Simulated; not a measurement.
# C5H7B2N: results and run times by method

C5H7B2N (SMILES Bc1ccnc(B)c1) has 15 atoms, and is taken here as neutral and with spin multiplicity 1. A run at the CCSD(T)/def2-SVP level (147 basis functions) took 1.7 min, on 2 threads of an Intel Xeon at 2.5 GHz (Skylake/Cascade Lake).

Neighbour distances include: C–N 1.34 to 1.37 Å, C–C 1.41 to 1.42 Å, B–C 1.55 to 1.56 Å, C–H 1.10 to 1.11 Å. Single points, run with an electronic-structure code. Hardware for each run: 2 threads of an Intel Xeon at 2.5 GHz (Skylake/Cascade Lake).
- MP2 (def2-TZVPP, 346 functions; 8 frozen orbitals): 62 s; energy −298.46719 hartree, correlation energy −1.17035 hartree
- CCSD(T) (def2-SVP, 147 functions; 8 frozen orbitals): 1.7 min; energy −298.03607 hartree, correlation energy −1.06302 hartree

No cost ratio is given, since the runs differ in settings.

Another geometry was used too. Neighbour distances include: C–N 1.32 to 1.34 Å, C–C 1.39 to 1.40 Å, B–C 1.55 to 1.56 Å, C–H 1.08 Å. Single point, run with an electronic-structure code. Settings: def2-SVP (147 functions); no search from other starts. r²SCAN-D4 took 7.2 s on 2 threads of an Intel Xeon at 2.5 GHz (Skylake/Cascade Lake). Result: energy −298.73460 hartree, HOMO–LUMO gap 2.62 eV.

The CCSD(T)/def2-SVP run was launched with `dft run input.yaml --threads 2 --pin off --max-ram 5220MiB --events-out events.jsonl --progress --plain --runs-dir runs`.

Times are wall-clock times, each measured once on a shared host, where other jobs can slow it. The program was a development build of December 2026, and later builds may differ in speed. Unless noted, its times include a search for a lower state from other starts. Results belong to these settings; their convergence is not shown here.
